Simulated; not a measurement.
C6H12Al2N2S2 at 10 levels of theory: results, times and hardware

C6H12Al2N2S2 has 24 atoms, and is taken here as neutral and with spin multiplicity 1. A run at the CCSD(T)/def2-SVP level (244 basis functions) needed 9.5 s, on one NVIDIA H100 GPU and 2 threads of an AMD EPYC 7R13 (Zen 3), building on an earlier run. Every run below took under a minute.

Neighbour distances include: Al–Al 2.97 Å, C–S 1.57 Å, Al–N 2.00 Å, Al–C 1.96 Å. Single points, run with an electronic-structure code. Settings: no search from other starts. Each one ran with one NVIDIA H100 GPU and 2 threads of an AMD EPYC 7R13 (Zen 3).

Method        Basis                      Energy (hartree)  Correlation energy (hartree)  HOMO–LUMO gap (eV)  Dipole (D)  Wall time  Notes
PBE-D4        def2-TZVP (468 functions)  −1625.93530       –                             3.65                –           7.0 s      density fitting; started from an earlier run
r²SCAN-D4     def2-TZVP (468 functions)  −1626.67748       –                             4.05                –           6.0 s      density fitting; started from an earlier run
HF            6-31G (148 functions)      −1621.85811       –                             11.98               –           2.2 s
B3LYP-D4      6-31G (148 functions)      −1626.66795       –                             5.34                –           3.5 s
CAM-B3LYP-D4  def2-TZVP (468 functions)  −1626.82887       –                             8.01                –           6.0 s      density fitting; started from an earlier run
PBE0-D4       def2-TZVP (468 functions)  −1626.06172       –                             5.65                0.03        7.5 s      density fitting; started from an earlier run; also forces
PBE-QIDH      def2-TZVP (468 functions)  −1625.62420       –                             –                   –           6.0 s      28 frozen orbitals; density fitting; started from an earlier run
MP2           def2-TZVP (468 functions)  −1624.20409       −1.87505                      –                   –           6.5 s      28 frozen orbitals; started from an earlier run
RPA@PBE       def2-TZVP (468 functions)  −1625.24647       −3.05363                      –                   –           11 s       28 frozen orbitals; started from an earlier run
CCSD(T)       def2-SVP (244 functions)   −1623.20229       −1.70052                      –                   –           9.5 s      28 frozen orbitals; started from an earlier run

No ratio to PBE-D4/def2-TZVP is drawn for the higher levels, because of different settings or a start from an earlier run.

The CCSD(T)/def2-SVP run was launched with:
    dft run in.yaml --threads 2 --pin off --events-out ev --progress --plain --max-ram 32768MiB --backend cuda --devices 0, --max-vram 18GiB

Times are wall-clock times, each measured once on a host shared with other jobs, which makes it rough. Other jobs may have used the GPU too. The times of the program are those of a development build of December 2026. Results belong to these settings; their convergence is not shown here.
